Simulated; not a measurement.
Timings for C4H7BO3: r²SCAN, CCSD(T) and more

C4H7BO3 (SMILES C=CC1COB(O)O1) has 15 atoms, and is taken here as neutral and with spin multiplicity 1. A run at the CCSD(T)/def2-SVP level (147 basis functions) took 11 s, on 4 threads of an AMD EPYC 9R45 (Zen 5). Every run below took under a minute.

Neighbour distances include: C–O 1.42 Å, B–O 1.35 to 1.38 Å, C–C 1.33 to 1.57 Å, O–H 0.96 Å. Single points, computed with an electronic-structure code. Hardware for each run: 4 threads of an AMD EPYC 9R45 (Zen 5).

Method   Basis                       Energy (hartree)  Correlation energy (hartree)  HOMO–LUMO gap (eV)  Dipole (D)  Wall time  Notes
PBE0     def2-SVPD (225 functions)   −406.54906        –                             7.67                2.30        2.1 s      also forces
MP2      def2-TZVPP (346 functions)  −406.55791        −1.44058                      –                   –           3.6 s      8 frozen orbitals
CCSD(T)  def2-SVP (147 functions)    −405.89246        −1.24815                      –                   –           11 s       8 frozen orbitals

No ratio to PBE0/def2-SVPD is drawn for MP2/def2-TZVPP or CCSD(T)/def2-SVP, since the runs differ in settings.

Another geometry was used too. Neighbour distances include: C–O 1.41 to 1.42 Å, B–O 1.34 to 1.38 Å, C–C 1.32 to 1.56 Å, O–H 0.96 Å. Single point, computed with an electronic-structure code. Settings: def2-SVP (147 functions); no search from other starts. r²SCAN-D4 took 0.56 s on 4 threads of an AMD EPYC 9R45 (Zen 5). Result: energy −406.75267 hartree.

The CCSD(T)/def2-SVP run was launched with:
    dft run input.yaml --threads 4 --pin off --max-ram 7830MiB --events-out events.jsonl --progress --plain --runs-dir runs

Each time is the wall time of a single run on a host shared with other jobs, which makes it rough. The times of the program are those of a development build of December 2026. Unless noted, its times include a search for a lower state from other starts. The results hold for the settings shown, and need not be converged.
